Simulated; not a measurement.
# The cost of calculations on CBrCl3

CBrCl3 (SMILES Cl[C-](Cl)[Cl+]Br) has 5 atoms, and is taken here as neutral and with spin multiplicity 1. A run at the MP2/def2-TZVPP level (205 basis functions) finished in 21 s, on 1 thread of an Arm Neoverse V2. Every run below took under a minute.

Neighbour distances: Br–Cl 2.65 Å, C–Cl 1.65 to 1.70 Å. Single points, run with an electronic-structure code. Each one ran with 1 thread of an Arm Neoverse V2.

| Method | Basis | Energy (hartree) | Correlation energy (hartree) | HOMO–LUMO gap (eV) | Dipole (D) | Wall time | Notes |
| --- | --- | --- | --- | --- | --- | --- | --- |
| PBE0 | def2-TZVPD (232 functions) | −3992.03217 | – | 2.84 | 5.67 | 20 s | also forces |
| MP2 | def2-TZVPP (205 functions) | −3989.72809 | −1.04399 | – | – | 21 s | 25 frozen orbitals |

No ratio is drawn from the two times, since the runs differ in settings.

Another geometry was used too. Neighbour distances: Br–Cl 2.62 Å, C–Cl 1.64 to 1.71 Å. Single point, computed with an electronic-structure code. Settings: def2-SVP (100 functions); no search from other starts. r²SCAN-D4 took 3.0 s on 1 thread of an Arm Neoverse V2. Result: energy −3991.88053 hartree.

The MP2/def2-TZVPP run was launched with `dft run input.yaml --threads 1 --pin off --max-ram 2610MiB --events-out events.jsonl --progress --plain --runs-dir runs`.

Each time is the wall time of a single run on a shared host, where other jobs can slow it. The times of the program are those of a development build of December 2026. Unless noted, its times include a search for a lower state from other starts. The results hold for the settings shown, and need not be converged.
